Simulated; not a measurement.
How long does CCSD(T) take for InSiH2OCl?

InSiH2OCl has 6 atoms, and is taken here as neutral and with spin multiplicity 1. A run at the CCSD(T)/def2-SVP level (86 basis functions) finished in 8.4 s, on 1 thread of an Arm Neoverse V2.

Neighbour distances: In–O 2.09 Å, Si–Cl 2.12 Å, Si–O 1.62 Å, Si–H 1.49 Å. Single points, run with an electronic-structure code. Settings: def2-SVP (86 functions); core potential. Hardware for each run: 1 thread of an Arm Neoverse V2.

Method   Energy (hartree)  Correlation energy (hartree)  Wall time  Notes
BLYP     −1016.03468       –                             2.1 s
PBE      −1015.67700       –                             2.3 s
r²SCAN   −1016.07543       –                             6.0 s
HF       −1013.51982       –                             1.2 s
B3LYP    −1016.19873       –                             3.6 s
PBE0-D4  −1015.74668       –                             3.3 s
ωB97M-V  −1015.98152       –                             16 s
B2PLYP   −1015.48397       –                             5.4 s      15 frozen orbitals
MP2      −1013.99820       −0.47838                      1.6 s      15 frozen orbitals
RPA@PBE  −1014.25993       −0.79078                      4.8 s      15 frozen orbitals
CCSD(T)  −1014.04855       −0.52874                      8.4 s      15 frozen orbitals

On like hardware and at like settings, B2PLYP took about 2.3 times as long as PBE, MP2 about 0.69 times and RPA@PBE about 2.1 times. A ratio under one can come from fewer iterations or a quieter host. No ratio to PBE is drawn for CCSD(T), since the runs differ in settings. MP2 gives 90 % of the correlation energy of CCSD(T).

The CCSD(T) run was launched with:
    dft run run.yaml --threads 1 --pin off --max-ram 3480MiB --events-out events.jsonl --progress --plain --runs-dir runs

Each time is the wall time of a single run on a host shared with other jobs, which makes it rough. The times of the program are those of a development build of December 2026. Unless noted, its times include a search for a lower state from other starts. Results belong to these settings; their convergence is not shown here.
